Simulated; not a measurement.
# How long does r²SCAN take for AcTe3?

The system is a crystal of composition AcTe3. A relaxation at fixed volume at the r²SCAN+rVV10 level (4 atoms, 8×8×8 k mesh) finished in 26 s, on 4 threads of an AMD EPYC 9R45 (Zen 5). Every run below took under a minute.

Starting cell: 4 atoms, space group I4/mmm, edges of 6.668 Å, angles of 138.6°, 138.6° and 60°, 32.06 Å³ per atom. Relaxations at fixed volume, run with an electronic-structure code. Settings: plane waves to 600 eV with PAW; an 8×8×8 k mesh; no spin polarisation. Each one ran with 4 threads of an AMD EPYC 9R45 (Zen 5).

| Method | Gap (eV) | Wall time |
| --- | --- | --- |
| RPBE-D4 | none | 11 s |
| r²SCAN+rVV10 | none | 26 s |

No ratio is drawn from the two times, because of possibly different numbers of steps.

The r²SCAN+rVV10 run was launched with `dft run input.yaml --threads 4 --pin off --max-ram 8192MiB --backend cpu --events-out ev --progress --plain --runs-dir out`.

Each time is the wall time of a single run on a host shared with other jobs, which makes it rough. The times of the program are those of a development build of December 2026. The results hold for the settings shown, and need not be converged.
